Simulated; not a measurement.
# What HF and r²SCAN cost for CH2Cl2Sn2

CH2Cl2Sn2 has 7 atoms, and is taken here as neutral and with spin multiplicity 1. A run at the r²SCAN-D4/def2-SVP level (112 basis functions) finished in 1.8 s, on 2 threads of an Intel Xeon Platinum 8488C (Sapphire Rapids). Every run below took under ten seconds.

Neighbour distances include: Sn–Sn 3.03 Å, Sn–Cl 2.35 to 2.57 Å, Sn–C 2.24 Å, C–Cl 1.78 Å. Single points, run with an electronic-structure code. Each one ran with 2 threads of an Intel Xeon Platinum 8488C (Sapphire Rapids).

| Method | Basis | Energy (hartree) | Wall time | Notes |
| --- | --- | --- | --- | --- |
| r²SCAN-D4 | def2-SVP (112 functions) | −1388.10064 | 1.8 s | no search from other starts; core potential |
| HF | STO-3G (79 functions) | −12874.34630 | 2.1 s |  |

No cost ratio is given, since the runs differ in settings.

The r²SCAN-D4/def2-SVP run was launched with `dft run input.yaml --threads 2 --pin off --max-ram 4350MiB --events-out events.jsonl --progress --plain --runs-dir runs`.

Times are wall-clock times, each measured once on a host shared with other jobs, which makes it rough. The times of the program are those of a development build of December 2026. Unless noted, its times include a search for a lower state from other starts. Results belong to these settings; their convergence is not shown here.
